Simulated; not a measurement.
# CH7AlSn at 2 levels of theory: results, times and hardware

CH7AlSn has 10 atoms, and is taken here as neutral and with spin multiplicity 1. A run at the r²SCAN-D4/def2-SVP level (93 basis functions) took 1.4 s, on 2 threads of an Intel Xeon at 2.7 GHz. Every run below took under ten seconds.

Neighbour distances include: Al–Sn 2.82 Å, Sn–C 2.42 Å, Al–C 2.25 Å, Sn–H 1.81 Å. Single points, run with an electronic-structure code. Hardware for each run: 2 threads of an Intel Xeon at 2.7 GHz.

| Method | Basis | Energy (hartree) | Wall time | Notes |
| --- | --- | --- | --- | --- |
| r²SCAN-D4 | def2-SVP (93 functions) | −498.91716 | 1.4 s | no search from other starts; core potential |
| HF | STO-3G (48 functions) | −6243.69344 | 0.53 s |  |

No cost ratio is given, since the runs differ in settings.

The r²SCAN-D4/def2-SVP run was launched with `dft run input.yaml --threads 2 --pin off --max-ram 4350MiB --events-out events.jsonl --progress --plain --runs-dir runs`.

Times are wall-clock times, each measured once on a host shared with other jobs, which makes it rough. The times of the program are those of a development build of December 2026. Unless noted, its times include a search for a lower state from other starts. Results belong to these settings; their convergence is not shown here.
